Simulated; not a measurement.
# What HF and r²SCAN cost for GaSiNCl2

GaSiNCl2 (SMILES N#[Si][Ga]([Cl])[Cl]) has 5 atoms, and is taken here as neutral and with spin multiplicity 1. A run at the r²SCAN-D4/def2-SVP level (100 basis functions) finished in 2.0 s, on 1 thread of an Intel Xeon Platinum 8488C (Sapphire Rapids).

Neighbour distances: Ga–Cl 2.12 Å, Ga–Si 2.46 Å, Si–N 1.57 Å. Single points, run with an electronic-structure code. Hardware for each run: 1 thread of an Intel Xeon Platinum 8488C (Sapphire Rapids).

| Method | Basis | Energy (hartree) | HOMO–LUMO gap (eV) | Wall time | Notes |
| --- | --- | --- | --- | --- | --- |
| r²SCAN-D4 | def2-SVP (100 functions) | −3188.72965 | 3.07 | 2.0 s | no search from other starts |
| HF | STO-3G (50 functions) | −3149.37330 | – | 0.60 s |  |

No ratio is drawn from the two times, since the runs differ in settings.

The r²SCAN-D4/def2-SVP run was launched with `dft run input.yaml --threads 1 --pin off --max-ram 2610MiB --events-out events.jsonl --progress --plain --runs-dir runs`.

Times are wall-clock times, each measured once on a host shared with other jobs, which makes it rough. The times of the program are those of a development build of December 2026. Unless noted, its times include a search for a lower state from other starts. The results hold for the settings shown, and need not be converged.
